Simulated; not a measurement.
CBFO2: results and run times by method

CBFO2 (SMILES O=[C+][B-](=O)F) has 5 atoms, and is taken here as neutral and with spin multiplicity 1. A run at the CCSD(T)/def2-TZVPP level (155 basis functions) took 90 s, on 1 thread of an Intel Xeon at 2.5 GHz (Skylake/Cascade Lake). Every run below took under five minutes.

Neighbour distances: C–O 1.13 Å, B–F 1.32 Å, B–O 1.25 Å, B–C 1.72 Å. Single points, run with an electronic-structure code. Each one ran with 1 thread of an Intel Xeon at 2.5 GHz (Skylake/Cascade Lake).

Method   Basis                       Energy (hartree)  Correlation energy (hartree)  HOMO–LUMO gap (eV)  Dipole (D)  Wall time  Notes
PBE0     def2-TZVPD (194 functions)  −313.11193        –                             5.94                3.30        12 s       also forces
CCSD(T)  def2-TZVPP (155 functions)  −312.90010        −0.97801                      –                   –           90 s       5 frozen orbitals

No cost ratio is given, since the runs differ in settings.

Another geometry was used too. Neighbour distances: C–O 1.13 Å, B–F 1.31 Å, B–O 1.23 Å, B–C 1.71 Å. Single point, run with an electronic-structure code. Settings: def2-SVP (70 functions); no search from other starts. r²SCAN-D4 took 2.3 s on 1 thread of an Intel Xeon at 2.5 GHz (Skylake/Cascade Lake). Result: energy −312.91877 hartree.

The CCSD(T)/def2-TZVPP run was launched with:
    dft run input.yaml --threads 1 --pin off --max-ram 2610MiB --events-out events.jsonl --progress --plain --runs-dir runs

Times are wall-clock times, each measured once on a shared host, where other jobs can slow it. The times of the program are those of a development build of December 2026. Unless noted, its times include a search for a lower state from other starts. Results belong to these settings; their convergence is not shown here.
